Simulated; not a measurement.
Timings for Cs2I2: PBE, CCSD(T) and more

Cs2I2 has 4 atoms, and is taken here with a charge of −1 and with spin multiplicity 2. A run at the CCSD(T)/def2-SVPD level (124 basis functions) needed 3.1 min, on 4 threads of an Arm Neoverse V1, building on an earlier run. Every run below took under five minutes.

Neighbour distances: Cs–Cs 4.95 Å, Cs–I 3.70 to 3.71 Å. Single points, run with an electronic-structure code. Settings: unrestricted; no search from other starts; core potential; started from an earlier run. Each run used 4 threads of an Arm Neoverse V1.

Method      Basis                       Energy (hartree)  Correlation energy (hartree)  Wall time  Notes
PBE-D4      def2-TZVPD (182 functions)  −635.95671        –                             6.5 s
r²SCAN-D4   def2-TZVPD (182 functions)  −636.22368        –                             15 s
HF          def2-TZVPD (182 functions)  −633.28080        –                             6.0 s
HSE06-D4    def2-TZVPD (182 functions)  −635.99307        –                             11 s
LC-ωPBE     def2-TZVPD (182 functions)  −636.08439        –                             9.5 s
r²SCANh-D4  def2-TZVPD (182 functions)  −636.19038        –                             20 s
MP2         def2-TZVPD (182 functions)  −634.50075        −1.21992                      6.5 s      8 frozen orbitals
RPA@PBE     def2-TZVPD (182 functions)  −634.83928        −1.58823                      13 s       8 frozen orbitals
CCSD(T)     def2-SVPD (124 functions)   −633.64452        −0.37414                      3.1 min    8 frozen orbitals

No ratio to PBE-D4/def2-TZVPD is drawn for the higher levels, because of different settings or a start from an earlier run. The highest filled level lies above zero in at least one run, where the extra charge is then held only by the finite basis. The T1 diagnostic reaches 0.076, so coupled cluster is less dependable here than usual.

The CCSD(T)/def2-SVPD run was launched with:
    dft run in.yaml --threads 4 --pin off --events-out ev --progress --plain --max-ram 3916MiB

Times are wall-clock times, each measured once on a host shared with other jobs, which makes it rough. The program was a development build of December 2026, and later builds may differ in speed. Results belong to these settings; their convergence is not shown here.
